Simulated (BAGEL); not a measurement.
# CH6BFP: results and run times by method

CH6BFP (SMILES C[BH-](F)P) has 10 atoms, and is taken here with a charge of −1 and with spin multiplicity 1. A run at the B3LYP/def2-SVP level (90 basis functions) finished in 7.5 s in BAGEL, on 1 thread of an AMD EPYC 9R45 (Zen 5).

Neighbour distances include: B–P 2.05 Å, B–F 1.43 Å, B–C 1.64 Å, P–H 1.38 to 1.39 Å. Single points, computed with BAGEL 1.2.2. Settings: def2-SVP (90 functions); density fitting with qzvpp-jkfit. Each one ran with 1 thread of an AMD EPYC 9R45 (Zen 5).

| Method | Energy (hartree) | HOMO–LUMO gap (eV) | Wall time |
| --- | --- | --- | --- |
| HF | −506.05017 | 12.93 | 1.0 s |
| B3LYP | −507.64134 | 6.76 | 7.5 s |
| PBE0 | −507.30327 | 7.31 | 8.1 s |

No ratio to HF is drawn for B3LYP or PBE0, because of a very short run.

The B3LYP run was launched with `BAGEL_NUM_THREADS=1 BAGEL input.json > input.out`.

Times are wall-clock times, each measured once on a shared host, where other jobs can slow it. The results hold for the settings shown, and need not be converged.
